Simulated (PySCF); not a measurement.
# C5H12NO at 2 levels of theory: results, times and hardware

C5H12NO (SMILES CNC([O-])C(C)C) has 19 atoms, and is taken here with a charge of −1 and with spin multiplicity 1. A run at the TPSSh-D3(BJ)/ma-def2-SVP level (186 basis functions) needed 28 s in PySCF, on 1 thread of an AMD EPYC 7R43 (Zen 3). Every run below took under a minute.

Neighbour distances include: C–O 1.31 Å, C–N 1.44 to 1.51 Å, C–C 1.52 to 1.57 Å, N–H 1.02 Å. Single points, computed with PySCF 2.14.0 (with in-house routines). Settings: density fitting. Hardware for each run: 1 thread of an AMD EPYC 7R43 (Zen 3).
- BP86 (6-31+G*, 150 functions): 41 s; energy −327.73152 hartree, HOMO–LUMO gap 2.38 eV
- TPSSh-D3(BJ) (ma-def2-SVP, 186 functions): 28 s; energy −327.54090 hartree, HOMO–LUMO gap 3.00 eV

No ratio is drawn from the two times, since the runs differ in settings. The highest filled level lies above zero in at least one run, where the extra charge is then held only by the finite basis.

Each time is the wall time of a single run on a host shared with other jobs, which makes it rough. The results hold for the settings shown, and need not be converged.
